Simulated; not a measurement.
# The cost of calculations on SnSiNH4

SnSiNH4 (SMILES [NH+]#[Si][SnH3]) has 7 atoms, and is taken here with a charge of +1 and with spin multiplicity 1. A run at the CCSD(T)/def2-TZVPP level (179 basis functions) finished in 54 s, on 2 threads of an Arm Neoverse V2. Every run below took under a minute.

Neighbour distances: Sn–Si 2.73 Å, Si–N 1.52 Å, Sn–H 1.69 Å, N–H 1.00 Å. Single points, run with an electronic-structure code. Settings: def2-TZVPP (179 functions); core potential. Hardware for each run: 2 threads of an Arm Neoverse V2.
- PBE-D4: 1.9 s; energy −560.44164 hartree
- r²SCAN-D4: 4.0 s; energy −560.67639 hartree
- B3LYP-D4: 2.5 s; energy −560.76066 hartree
- PBE0-D4: 2.7 s; energy −560.47377 hartree, HOMO–LUMO gap 6.24 eV
- ωB97M-V: 9.0 s; energy −560.56171 hartree
- CCSD(T) (10 frozen orbitals): 54 s; energy −559.46251 hartree, correlation energy −0.67652 hartree

On like hardware and at like settings, r²SCAN-D4 took about 2.0 times as long as PBE-D4, ωB97M-V about 4.6 times and CCSD(T) about 28 times.

The CCSD(T) run was launched with `dft run in.yaml --threads 2 --pin off --events-out ev --progress --plain --max-ram 4352MiB`.

Times are wall-clock times, each measured once on a host shared with other jobs, which makes it rough. The times of the program are those of a development build of December 2026. Unless noted, its times include a search for a lower state from other starts. Results belong to these settings; their convergence is not shown here.
